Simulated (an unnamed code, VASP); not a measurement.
# The cost of calculations on TaNi2

The system is a crystal of composition TaNi2. A run at the r²SCAN level (6 atoms, 5×5×5 k mesh) took 90 s in VASP, with 1 MPI rank on an Intel Xeon 6975P-C (Granite Rapids).

Starting cell: 6 atoms, space group Fd-3m, edges of 4.718 Å, angles of 60°, 12.38 Å³ per atom. Relaxation of cell and atoms, run with the unnamed code. Settings: plane waves to 420 eV with PAW; a 5×5×5 k mesh; no spin polarisation; PBE+U (U = 4.21 eV on Ni). Result: relaxed volume 12.88 Å³/atom, no gap.

Another cell: 6 atoms, space group Fd-3m, edges of 4.729 Å, angles of 60°, 12.46 Å³ per atom. Single point, computed with VASP 6.6.1. Settings: plane waves to 520 eV with PAW (Ni, Ta_pv); a 5×5×5 k mesh; no spin polarisation. r²SCAN took 90 s with 1 MPI rank on an Intel Xeon 6975P-C (Granite Rapids). Result: no gap, pressure 3.8 GPa.

The time of r²SCAN includes a first step with PBE, which took 19 s.

Each step of the r²SCAN run was launched with `mpirun -np 1 vasp_std > vasp.out`.

Each time is the wall time of a single run on a host shared with other jobs, which makes it rough. The unnamed code was a development build of December 2026. Results belong to these settings; their convergence is not shown here.
